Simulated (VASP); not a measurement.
# Pt at 3 levels of theory: results, times and hardware

The system is a periodic cell of composition Pt. A run at the HSE06 level (1 atom, 1×1×1 k mesh) took 44 min in VASP, with 1 MPI rank on an AMD EPYC (Zen 5).

Cell: 1 atom, edges of 14.000, 14.400 and 14.800 Å, angles of 90°. Single points with populations, run with VASP 6.6.1. Settings: a 1×1×1 k mesh; spin-polarised; symmetry off.

| Method | Basis | Gap (eV) | Net moment (μB) | Wall time | Hardware | Notes |
| --- | --- | --- | --- | --- | --- | --- |
| PBE | PAW (Pt), 520 eV | none | 2.00 | 23 min | 1 MPI rank, AMD EPYC 7R13 (Zen 3) |  |
| r²SCAN | PAW (Pt), 440 eV | 0.56 | 2.00 | 39 min | 1 MPI rank, Intel Xeon Platinum 8481C (Sapphire Rapids) | also fields on a grid |
| HSE06 | PAW (Pt), 400 eV | 2.08 | 2.00 | 44 min | 1 MPI rank, AMD EPYC (Zen 5) |  |

No ratio to PBE is drawn for r²SCAN or HSE06, since the runs differ in hardware and settings. The times of r²SCAN and HSE06 include a first step with PBE, which took 14 min and 2.7 min.

Each step of the HSE06 run was launched with `mpirun -np 1 vasp_gam > vasp.out`.

Times are wall-clock times, each measured once on a shared host, where other jobs can slow it. Gaps lie between the cell's highest filled and lowest empty level on the k mesh. The results hold for the settings shown, and need not be converged.
